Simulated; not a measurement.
# The cost of calculations on Si47C47Te

The system is a supercell of composition Si47C47Te with a charge of −1 per cell. A run at the HSE06 level (95 atoms, 1×1×1 shifted k mesh) finished in 3.1 min, on 8 threads of an Intel Xeon 6975P-C (Granite Rapids), building on an earlier run.

Cell: 95 atoms, edges of 10.718, 10.718 and 10.129 Å, angles of 90°, 90° and 120°, 10.61 Å³ per atom. Single points with forces, run with an electronic-structure code. Settings: spin-polarised; total moment held. Each one ran with 8 threads of an Intel Xeon 6975P-C (Granite Rapids).
- PBE (plane waves to 420 eV with PAW (an earlier set); 2×2×2 shifted mesh; started from an earlier run; also populations, field gradients and analysis of states): 51 s; gap 0.12 eV, largest force 0.068 eV/Å, net moment 1.00 μB
- r²SCAN (plane waves to 500 eV with PAW (an earlier set); 1×1×1 shifted mesh): 23 s; gap 0.44 eV, largest force 0.312 eV/Å, net moment 1.00 μB
- HSE06 (plane waves to 420 eV with PAW (an earlier set); 1×1×1 shifted mesh; started from an earlier run; also populations, field gradients and analysis of states): 3.1 min; largest force 0.209 eV/Å

No ratio to PBE is drawn for r²SCAN or HSE06, since the runs differ in settings. At one k point in this cell, the results of HSE06 may be off.

The HSE06 run was launched with `dft run input.yaml --threads 8 --pin off --max-ram 18841MiB --backend cpu --events-out ev --progress --plain --runs-dir out`.

Times are wall-clock times, each measured once on a host shared with other jobs, which makes it rough. The times of the program are those of a development build of December 2026. With spin, its times can include a search for a lower state. Gaps lie between the cell's highest filled and lowest empty level on the k mesh. The results hold for the settings shown, and need not be converged.
